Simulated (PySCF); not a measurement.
# C4H8O2 at 3 levels of theory: results, times and hardware

C4H8O2 (SMILES OCC1COC1) has 14 atoms, and is taken here as neutral and with spin multiplicity 1. A TDDFT calculation at the PBE0/def2-SVPD level (190 basis functions) finished in 23 s in PySCF, on 1 thread of an Arm Neoverse V1. Every run below took under a minute.

Neighbour distances: C–O 1.40 to 1.43 Å, C–C 1.53 to 1.54 Å, O–H 0.96 Å, C–H 1.09 to 1.10 Å. TDDFT calculations with polarisability, computed with PySCF 2.14.0 (with in-house routines). Settings: density fitting. Each run used 1 thread of an Arm Neoverse V1.
- OLYP (6-31G*, 100 functions; 1 singlet and 5 triplets; Tamm–Dancoff): 12 s; lowest singlet excitation 6.56 eV, HOMO–LUMO gap 6.51 eV
- PBE (pcSseg-0, 70 functions; 6 singlets and 2 triplets; continuum solvent, tetrahydrofuran): 6.7 s; lowest singlet excitation 6.39 eV, HOMO–LUMO gap 6.35 eV
- PBE0 (def2-SVPD, 190 functions; 6 singlets and 2 triplets): 23 s; lowest singlet excitation 6.64 eV, HOMO–LUMO gap 7.88 eV

No ratio to PBE/pcSseg-0 is drawn for PBE0/def2-SVPD, since the runs differ in settings.

Times are wall-clock times, each measured once on a host shared with other jobs, which makes it rough. The results hold for the settings shown, and need not be converged.
